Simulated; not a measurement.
# C5H2F6O3Zn: results and run times by method

C5H2F6O3Zn (SMILES [OH][Zn-]1[O]C(C(F)(F)F)=CC(C(F)(F)F)=[O+]1) has 17 atoms, and is taken here as neutral and with spin multiplicity 1. A run at the CCSD(T)/def2-TZVPP level (526 basis functions) took 93 s, on one NVIDIA H100 GPU and 11 threads of an AMD EPYC 7R13 (Zen 3). Every run below took under five minutes.

Neighbour distances include: Zn–O 1.79 to 1.97 Å, C–F 1.32 to 1.34 Å, C–O 1.25 to 1.26 Å, C–C 1.39 to 1.54 Å. Single points, run with an electronic-structure code. Each run used one NVIDIA H100 GPU and 11 threads of an AMD EPYC 7R13 (Zen 3).

| Method | Basis | Energy (hartree) | Correlation energy (hartree) | HOMO–LUMO gap (eV) | Dipole (D) | Wall time | Notes |
| --- | --- | --- | --- | --- | --- | --- | --- |
| BLYP-D4 | def2-TZVPP (526 functions) | −2796.36318 | – | 2.75 | – | 3.3 s |  |
| revPBE-D4 | def2-TZVPP (526 functions) | −2795.97314 | – | 2.74 | – | 3.6 s |  |
| B97M-V | def2-TZVPP (526 functions) | −2795.74806 | – | 3.25 | – | 5.0 s |  |
| r²SCAN-D4 | def2-TZVPP (526 functions) | −2795.92468 | – | 3.06 | 1.83 | 4.9 s | also forces |
| HF | cc-pVTZ (516 functions) | −2803.90196 | – | – | 2.41 | 3.4 s | no search from other starts; scalar-relativistic; also forces |
| HSE06-D4 | def2-TZVPP (526 functions) | −2795.07264 | – | 4.24 | – | 2.9 s |  |
| LC-ωPBE | def2-TZVPP (526 functions) | −2795.55073 | – | 9.84 | – | 3.2 s |  |
| PBE0-D4 | def2-TZVPP (526 functions) | −2795.11769 | – | 5.02 | – | 3.5 s |  |
| B2PLYP | def2-TZVPP (526 functions) | −2795.48357 | – | – | – | 3.8 s | 23 frozen orbitals |
| MP2 | def2-QZVPP (958 functions) | −2793.86031 | −3.73566 | – | – | 7.5 s | 23 frozen orbitals |
| RPA@PBE | def2-TZVPP (526 functions) | −2794.85472 | −5.04235 | – | – | 6.5 s | 23 frozen orbitals |
| CCSD(T) | def2-TZVPP (526 functions) | −2793.56998 | −3.53275 | – | – | 93 s | 23 frozen orbitals |

No ratio to BLYP-D4/def2-TZVPP is drawn for the higher levels, because of different settings or a GPU on a shared host.

The CCSD(T)/def2-TZVPP run was launched with `dft run in.yaml --threads 11 --pin off --events-out ev --progress --plain --max-ram 110592MiB --backend cuda --devices 0, --max-vram 75GiB`.

Each time is the wall time of a single run on a shared host, where other jobs can slow it. The program was a development build of December 2026, and later builds may differ in speed. Unless noted, its times include a search for a lower state from other starts. Results belong to these settings; their convergence is not shown here.
